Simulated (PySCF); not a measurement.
# C4H10B at 5 levels of theory: results, times and hardware

C4H10B (SMILES [BH3-]CC=CC) has 15 atoms, and is taken here with a charge of −1 and with spin multiplicity 1. A run at the MP2/pcseg-1 level (120 basis functions) finished in 52 s in PySCF, on 1 thread of an Intel Xeon at 2.7 GHz. Every run below took under five minutes.

Neighbour distances: C–C 1.33 to 1.50 Å, B–C 1.69 Å, C–H 1.09 to 1.10 Å, B–H 1.22 Å. Single points with forces, run with PySCF 2.14.0. Each run used 1 thread of an Intel Xeon at 2.7 GHz.
- BLYP (def2-SVPD, 180 functions): 2.1 min; energy −183.04161 hartree, HOMO–LUMO gap 3.99 eV
- HF (def2-SVP, 120 functions): 18 s; energy −181.80418 hartree, HOMO–LUMO gap 12.63 eV
- B3LYP (6-31G*, 95 functions; Cartesian functions): 58 s; energy −183.28431 hartree, HOMO–LUMO gap 6.41 eV
- PBE0 (def2-SVP, 120 functions): 68 s; energy −182.91423 hartree, HOMO–LUMO gap 6.77 eV
- MP2 (pcseg-1, 120 functions; 5 frozen orbitals): 52 s; energy −182.56698 hartree, correlation energy −0.67790 hartree

On like hardware and at like settings, PBE0/def2-SVP took about 3.7 times as long as HF/def2-SVP. No ratio to HF/def2-SVP is drawn for B3LYP/6-31G* or MP2/pcseg-1, since the runs differ in settings.

The MP2/pcseg-1 run was launched with `OMP_NUM_THREADS=1 python calc.py`.

Times are wall-clock times, each measured once on a host shared with other jobs, which makes it rough. Results belong to these settings; their convergence is not shown here.
